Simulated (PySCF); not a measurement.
# What CAM-B3LYP and PBE0 cost for C7H11Cl

C7H11Cl (SMILES ClC12CCCC1CC2) has 19 atoms, and is taken here as neutral and with spin multiplicity 1. An NMR calculation at the PBE0/pcSseg-1 level (198 basis functions) finished in 53 s in PySCF, on 1 thread of an Arm Neoverse N1.

Neighbour distances: C–Cl 1.79 Å, C–C 1.53 to 1.56 Å, C–H 1.10 Å. TDDFT calculation with polarisability, computed with PySCF 2.14.0 (with in-house routines). Settings: def2-SVPD (255 functions); density fitting; continuum solvent, chloroform. CAM-B3LYP (6 singlets) took 1.8 min on 1 thread of an Arm Neoverse N1. Result: lowest singlet excitation 7.06 eV, HOMO–LUMO gap 10.63 eV.

The geometry is the same as above. NMR calculation, run with PySCF 2.14.0 (with in-house routines). Settings: pcSseg-1 (198 functions); density fitting; continuum solvent, tetrahydrofuran. PBE0 took 53 s on 1 thread of an Arm Neoverse N1. Result: mean C shielding 142.8 ppm, mean H shielding 29.34 ppm, HOMO–LUMO gap 8.58 eV.

Each time is the wall time of a single run on a host shared with other jobs, which makes it rough. Results belong to these settings; their convergence is not shown here.
